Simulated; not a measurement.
# What HF and r²SCAN cost for C5H3ClO2S

C5H3ClO2S (SMILES O=c1ccsc(O)c1Cl) has 12 atoms, and is taken here as neutral and with spin multiplicity 1. A run at the r²SCAN-D4/def2-SVP level (149 basis functions) finished in 2.6 s, on 4 threads of an Arm Neoverse V1. Every run below took under ten seconds.

Neighbour distances include: C–Cl 1.73 Å, C–S 1.73 to 1.75 Å, C–O 1.22 to 1.34 Å, C–C 1.33 to 1.46 Å. Single points, computed with an electronic-structure code. Hardware for each run: 4 threads of an Arm Neoverse V1.

| Method | Basis | Energy (hartree) | Wall time | Notes |
| --- | --- | --- | --- | --- |
| r²SCAN-D4 | def2-SVP (149 functions) | −1200.38907 | 2.6 s | no search from other starts |
| HF | STO-3G (56 functions) | −1184.13882 | 0.28 s |  |

No cost ratio is given, since the runs differ in settings.

The r²SCAN-D4/def2-SVP run was launched with `dft run input.yaml --threads 4 --pin off --max-ram 7830MiB --events-out events.jsonl --progress --plain --runs-dir runs`.

Each time is the wall time of a single run on a host shared with other jobs, which makes it rough. The program was a development build of December 2026, and later builds may differ in speed. Unless noted, its times include a search for a lower state from other starts. Results belong to these settings; their convergence is not shown here.
